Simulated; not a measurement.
# CKSn: results and run times by method

CKSn (SMILES [K][C]#[Sn+]) has 3 atoms, and is taken here with a charge of +1 and with spin multiplicity 3, which need not be its ground state. A run at the CCSD(T)/def2-TZVPP level (114 basis functions) needed 92 s, on 1 thread of an Arm Neoverse N1. Every run below took under five minutes.

Neighbour distances: Sn–C 2.10 Å, K–C 2.80 Å. Single points, computed with an electronic-structure code. Settings: unrestricted; core potential. Hardware for each run: 1 thread of an Arm Neoverse N1.
- PBE0 (def2-TZVPD, 129 functions; also forces): 53 s; energy −851.79879 hartree
- CCSD(T) (def2-TZVPP, 114 functions; 10 frozen orbitals): 92 s; energy −850.69335 hartree, correlation energy −0.57108 hartree

No ratio is drawn from the two times, since the runs differ in settings. ⟨S²⟩ of the unrestricted determinant reaches 2.79, against 2.00 for a pure spin state. The T1 diagnostic reaches 0.050, so coupled cluster is less dependable here than usual.

The CCSD(T)/def2-TZVPP run was launched with `dft run input.yaml --threads 1 --pin off --max-ram 2610MiB --events-out events.jsonl --progress --plain --runs-dir runs`.

Times are wall-clock times, each measured once on a host shared with other jobs, which makes it rough. The program was a development build of December 2026, and later builds may differ in speed. Unless noted, its times include a search for a lower state from other starts. The results hold for the settings shown, and need not be converged.
